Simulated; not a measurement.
# How long does PBE0 take for CH7FN2Si?

CH7FN2Si has 12 atoms, and is taken here with a charge of −1 and with spin multiplicity 2. A run at the PBE0/def2-TZVPD level (257 basis functions) needed 12 s, on 2 threads of an Arm Neoverse V1.

Neighbour distances include: Si–F 1.64 Å, Si–N 1.71 to 1.72 Å, Si–C 1.86 Å, N–H 1.01 Å. Single point, run with an electronic-structure code. Settings: def2-TZVPD (257 functions); unrestricted; no search from other starts. PBE0 took 12 s on 2 threads of an Arm Neoverse V1. Result: energy −541.00839 hartree.

Another geometry was used too. Neighbour distances include: Si–F 1.61 Å, Si–N 1.70 Å, Si–C 1.86 Å, N–H 1.01 Å. Single point with forces, run with an electronic-structure code. Settings: ANO-RCC-VTZP (252 functions); unrestricted. ωB97X took 59 s on 4 threads of an Intel Xeon Platinum 8488C (Sapphire Rapids). Result: energy −542.12054 hartree.

The PBE0/def2-TZVPD run was launched with `dft run input.yaml --threads 2 --pin off --max-ram 4350MiB --events-out events.jsonl --progress --plain --runs-dir runs`.

Times are wall-clock times, each measured once on a host shared with other jobs, which makes it rough. The times of the program are those of a development build of December 2026. Unless noted, its times include a search for a lower state from other starts. Results belong to these settings; their convergence is not shown here.
